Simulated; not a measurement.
# How long does r²SCAN take for TaIr3?

The system is a crystal of composition TaIr3. A relaxation of cell and atoms at the r²SCAN level (4 atoms, 12×12×12 k mesh) needed 1.8 min, on 1 thread of an Arm Neoverse V2.

Starting cell: 4 atoms, space group Pm-3m, edges of 3.924 Å, angles of 90°, 15.11 Å³ per atom. Relaxations of cell and atoms, computed with an electronic-structure code. Settings: a 12×12×12 k mesh; no spin polarisation.

| Method | Basis | Relaxed volume (Å³/atom) | Gap (eV) | Wall time | Hardware |
| --- | --- | --- | --- | --- | --- |
| PBE | PAW, 420 eV | 15.09 | none | 36 s | 1 thread, Intel Xeon Platinum 8375C (Ice Lake) |
| r²SCAN | PAW, 500 eV | 14.81 | none | 1.8 min | 1 thread, Arm Neoverse V2 |

No ratio is drawn from the two times, since the runs differ in hardware and settings.

The r²SCAN run was launched with `dft run input.yaml --threads 1 --pin off --max-ram 2560MiB --backend cpu --events-out ev --progress --plain --runs-dir out`.

Times are wall-clock times, each measured once on a shared host, where other jobs can slow it. The program was a development build of December 2026, and later builds may differ in speed. The results hold for the settings shown, and need not be converged.
